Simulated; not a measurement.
# Timings for C3H7B: PBE, ωB97 and more

C3H7B (SMILES BC1CC1) has 11 atoms, and is taken here as neutral and with spin multiplicity 3, which need not be its ground state. A run at the ωB97/aug-cc-pVTZ level (345 basis functions) took 2.6 min, on 2 threads of an Arm Neoverse V1. Every run below took under five minutes.

Neighbour distances: C–C 1.47 to 1.53 Å, B–C 1.52 Å, C–H 1.08 Å, B–H 1.20 Å. Single points, computed with an electronic-structure code. Settings: unrestricted. Each run used 2 threads of an Arm Neoverse V1.
- PBE (ANO-RCC-VTZP, 218 functions): 18 s; energy −143.05059 hartree
- LC-ωPBE (6-31G, 50 functions; density fitting; scalar-relativistic; also forces): 7.0 s; energy −143.03766 hartree, dipole 1.71 D
- ωB97 (aug-cc-pVTZ, 345 functions; also forces): 2.6 min; energy −143.14484 hartree, dipole 2.39 D

No ratio to PBE/ANO-RCC-VTZP is drawn for LC-ωPBE/6-31G or ωB97/aug-cc-pVTZ, since the runs differ in settings.

The ωB97/aug-cc-pVTZ run was launched with `dft run in.yaml --threads 2 --pin off --events-out ev --progress --plain --max-ram 4352MiB`.

Times are wall-clock times, each measured once on a host shared with other jobs, which makes it rough. The program was a development build of December 2026, and later builds may differ in speed. Unless noted, its times include a search for a lower state from other starts. The results hold for the settings shown, and need not be converged.
